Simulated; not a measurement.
# The cost of calculations on CH7ClO2SiSn

CH7ClO2SiSn (SMILES C[O][SnH]([Cl])[O][SiH3]) has 13 atoms, and is taken here as neutral and with spin multiplicity 1. A run at the CCSD(T)/def2-TZVPP level (325 basis functions) took 13 s, on one NVIDIA H100 GPU and 2 threads of an AMD EPYC 7R13 (Zen 3). Every run below took under a minute.

Neighbour distances include: Sn–Cl 2.32 Å, Sn–O 1.94 Å, Si–O 1.64 Å, C–O 1.41 Å. Single points, run with an electronic-structure code. Settings: core potential. Each one ran with one NVIDIA H100 GPU and 2 threads of an AMD EPYC 7R13 (Zen 3).

| Method | Basis | Energy (hartree) | Correlation energy (hartree) | HOMO–LUMO gap (eV) | Dipole (D) | Wall time | Notes |
| --- | --- | --- | --- | --- | --- | --- | --- |
| PBE-D4 | def2-TZVPP (325 functions) | −1156.40891 | – | 4.29 | 0.95 | 5.5 s | also forces |
| r²SCAN-D4 | def2-TZVPP (325 functions) | −1156.89486 | – | 4.88 | 0.99 | 4.9 s | also forces |
| B3LYP-D4 | def2-TZVPP (325 functions) | −1157.09946 | – | 6.28 | 0.89 | 5.5 s | also forces |
| PBE0-D4 | def2-TZVPP (325 functions) | −1156.49149 | – | 6.84 | – | 3.5 s |  |
| ωB97X-V | def2-TZVPP (325 functions) | −1156.77532 | – | 11.49 | – | 6.0 s |  |
| B2PLYP | def2-TZVPP (325 functions) | −1156.37210 | – | – | – | 5.5 s | 17 frozen orbitals |
| MP2 | def2-QZVPP (603 functions) | −1155.28528 | −1.57728 | – | – | 7.5 s | 17 frozen orbitals |
| CCSD(T) | def2-TZVPP (325 functions) | −1155.04948 | −1.37657 | – | – | 13 s | 17 frozen orbitals |

No ratio to PBE-D4/def2-TZVPP is drawn for the higher levels, because of different settings or a GPU on a shared host.

The CCSD(T)/def2-TZVPP run was launched with `dft run in.yaml --threads 2 --pin off --events-out ev --progress --plain --max-ram 22528MiB --backend cuda --devices 0, --max-vram 18GiB`.

Each time is the wall time of a single run on a host shared with other jobs, which makes it rough. Other jobs may have used the GPU too. The times of the program are those of a development build of December 2026. Unless noted, its times include a search for a lower state from other starts. The results hold for the settings shown, and need not be converged.
